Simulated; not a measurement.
# How long does MP2 take for C8H24Si3?

C8H24Si3 (SMILES CC[SiH](C)C[SiH](C)C[SiH](C)C) has 35 atoms, and is taken here as neutral and with spin multiplicity 1. A run at the MP2/def2-SVP level (286 basis functions) took 14 s, on 4 threads of an Arm Neoverse V2, building on an earlier run. Every run below took under a minute.

Neighbour distances: Si–C 1.89 to 1.90 Å, C–C 1.54 Å, Si–H 1.51 Å, C–H 1.11 Å. Single points, run with an electronic-structure code. Settings: no search from other starts. Hardware for each run: 4 threads of an Arm Neoverse V2.

| Method | Basis | Energy (hartree) | Correlation energy (hartree) | HOMO–LUMO gap (eV) | Dipole (D) | Wall time | Notes |
| --- | --- | --- | --- | --- | --- | --- | --- |
| PBE-D4 | def2-SVP (286 functions) | −1186.46044 | – | 6.90 | – | 7.0 s | started from an earlier run |
| r²SCAN-D4 | def2-TZVP (503 functions) | −1187.73849 | – | 7.25 | 1.05 | 32 s | started from an earlier run; also forces |
| HF | 6-31G (159 functions) | −1183.48768 | – | 15.13 | – | 2.9 s |  |
| B3LYP-D4 | 6-31G (159 functions) | −1187.76026 | – | 8.76 | – | 6.0 s |  |
| HSE06 | STO-3G (91 functions) | −1173.34571 | – | – | – | 2.9 s |  |
| PBE0-D4 | def2-SVP (286 functions) | −1186.62944 | – | 8.96 | – | 14 s | started from an earlier run |
| MP2 | def2-SVP (286 functions) | −1184.76156 | −1.46544 | – | – | 14 s | 23 frozen orbitals; started from an earlier run |

With matching settings and hardware, B3LYP-D4/6-31G took about 2.1 times as long as HF/6-31G. No ratio to HF/6-31G is drawn for HSE06/STO-3G, PBE0-D4/def2-SVP or MP2/def2-SVP, since the runs differ in settings.

The MP2/def2-SVP run was launched with `dft run in.yaml --threads 4 --pin off --events-out ev --progress --plain --max-ram 6963MiB`.

Times are wall-clock times, each measured once on a host shared with other jobs, which makes it rough. The program was a development build of December 2026, and later builds may differ in speed. The results hold for the settings shown, and need not be converged.
